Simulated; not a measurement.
# The cost of calculations on MgIn2S4

The system is a crystal of composition MgIn2S4. A run at the HSE06 level (14 atoms, 2×2×2 k mesh) took 45 s, on one NVIDIA H100 GPU and 2 threads of an AMD EPYC 7R13 (Zen 3). Every run below took under a minute.

Cell: 14 atoms, space group Fd-3m, edges of 7.638 Å, angles of 60°, 22.51 Å³ per atom. Single points with forces, stress and bands on a path, run with an electronic-structure code. Settings: no spin polarisation. Hardware for each run: one NVIDIA H100 GPU and 2 threads of an AMD EPYC 7R13 (Zen 3).

| Method | Basis | k mesh | Gap (eV) | Pressure (GPa) | Largest force (eV/Å) | Wall time | Notes |
| --- | --- | --- | --- | --- | --- | --- | --- |
| PBE | PAW, 420 eV | 4×4×4 | 1.83 | 1.8 | 0.087 | 21 s | also fields on a grid |
| r²SCAN | PAW, 500 eV | 4×4×4 | 2.21 | 0.0 | 0.000 | 15 s | also fields on a grid |
| HSE06 | PAW, 420 eV | 2×2×2 | 2.75 | −0.2 | 0.135 | 45 s | also fields on a grid |
| PBE0 | PAW, 420 eV | 2×2×2 | 3.46 | −0.3 | 0.145 | 55 s |  |

No ratio to PBE is drawn for r²SCAN, HSE06 or PBE0, since the runs differ in settings.

Starting cell: 14 atoms, space group Fd-3m, edges of 7.702 Å, angles of 60°, 23.07 Å³ per atom. Relaxation of cell and atoms, run with an electronic-structure code. Settings: plane waves to 500 eV with PAW; a 4×4×4 k mesh; no spin polarisation. r²SCAN took 42 s on one NVIDIA H100 GPU and 2 threads of an AMD EPYC 7R13 (Zen 3). Result: relaxed volume 22.51 Å³/atom, gap 2.21 eV.

Each time is the wall time of a single run on a host shared with other jobs, which makes it rough. Other jobs may have used the GPU too. The times of the program are those of a development build of December 2026. Gaps are read on the k mesh, which can miss the band edges. Results belong to these settings; their convergence is not shown here.
